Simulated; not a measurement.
# GeSi2H5Cl: results and run times by method

GeSi2H5Cl (SMILES [SiH3][GeH]=[SiH]Cl) has 9 atoms, and is taken here as neutral and with spin multiplicity 1. A run at the r²SCAN-D4/def2-SVP level (111 basis functions) needed 3.3 s, on 2 threads of an Arm Neoverse V2. Every run below took under ten seconds.

Neighbour distances: Ge–Si 2.30 to 2.41 Å, Si–Cl 2.04 Å, Ge–H 1.58 Å, Si–H 1.47 to 1.48 Å. Single points, computed with an electronic-structure code. Each run used 2 threads of an Arm Neoverse V2.

| Method | Basis | Energy (hartree) | HOMO–LUMO gap (eV) | Wall time | Notes |
| --- | --- | --- | --- | --- | --- |
| r²SCAN-D4 | def2-SVP (111 functions) | −3118.51163 | 2.29 | 3.3 s | no search from other starts |
| HF | STO-3G (50 functions) | −3080.42181 | – | 0.30 s |  |

No cost ratio is given, since the runs differ in settings.

The r²SCAN-D4/def2-SVP run was launched with `dft run input.yaml --threads 2 --pin off --max-ram 4350MiB --events-out events.jsonl --progress --plain --runs-dir runs`.

Times are wall-clock times, each measured once on a shared host, where other jobs can slow it. The program was a development build of December 2026, and later builds may differ in speed. Unless noted, its times include a search for a lower state from other starts. Results belong to these settings; their convergence is not shown here.
